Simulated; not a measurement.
# How long does PBE0 take for In3N3H12?

In3N3H12 has 18 atoms, and is taken here as neutral and with spin multiplicity 3, which need not be its ground state. A run at the PBE0-D4/def2-TZVP level (315 basis functions) needed 30 s, on 4 threads of an Arm Neoverse V2. Every run below took under a minute.

Neighbour distances: In–N 2.25 Å, In–H 1.73 to 1.75 Å, N–H 1.03 Å. Single points, computed with an electronic-structure code. Settings: def2-TZVP (315 functions); unrestricted; no search from other starts; core potential. Each run used 4 threads of an Arm Neoverse V2.
- PBE-D4 (started from an earlier run): 30 s; energy −741.61978 hartree
- PBE0-D4: 30 s; energy −741.61403 hartree

No cost ratio is given, since the runs differ in settings.

The PBE0-D4 run was launched with `dft run in.yaml --threads 4 --pin off --events-out ev --progress --plain --max-ram 4787MiB`.

Each time is the wall time of a single run on a host shared with other jobs, which makes it rough. The program was a development build of December 2026, and later builds may differ in speed. Results belong to these settings; their convergence is not shown here.
